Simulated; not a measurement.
# How long does RPA@PBE take for Sn9H16?

Sn9H16 has 25 atoms, and is taken here as neutral and with spin multiplicity 1. A run at the RPA@PBE/def2-TZVP level (546 basis functions) needed 15 s, on one NVIDIA H100 GPU and 2 threads of an AMD EPYC 7R13 (Zen 3), building on an earlier run.

Neighbour distances: Sn–Sn 2.81 to 2.82 Å, Sn–H 1.73 to 1.74 Å. Single points, run with an electronic-structure code. Settings: def2-TZVP (546 functions); no search from other starts; core potential; started from an earlier run. Each run used one NVIDIA H100 GPU and 2 threads of an AMD EPYC 7R13 (Zen 3).

| Method | Energy (hartree) | Correlation energy (hartree) | HOMO–LUMO gap (eV) | Dipole (D) | Wall time | Notes |
| --- | --- | --- | --- | --- | --- | --- |
| PBE-D4 | −1938.41891 | – | 3.72 | – | 6.5 s | density fitting |
| r²SCAN-D4 | −1939.17449 | – | 4.14 | – | 8.0 s | density fitting |
| CAM-B3LYP-D4 | −1938.30195 | – | 7.21 | – | 6.5 s | density fitting |
| PBE0-D4 | −1938.52685 | – | 5.36 | 0.10 | 12 s | density fitting; also forces |
| B2PLYP | −1936.50268 | – | – | – | 8.5 s | 36 frozen orbitals; density fitting |
| MP2 | −1932.48803 | −2.92137 | – | – | 11 s | 36 frozen orbitals |
| RPA@PBE | −1933.58942 | −4.21210 | – | – | 15 s | 36 frozen orbitals |

No ratio to PBE-D4 is drawn for the higher levels, because of different settings or a start from an earlier run.

The RPA@PBE run was launched with `dft run in.yaml --threads 2 --pin off --events-out ev --progress --plain --max-ram 32768MiB --backend cuda --devices 0, --max-vram 18GiB`.

Times are wall-clock times, each measured once on a host shared with other jobs, which makes it rough. Other jobs may have used the GPU too. The times of the program are those of a development build of December 2026. The results hold for the settings shown, and need not be converged.
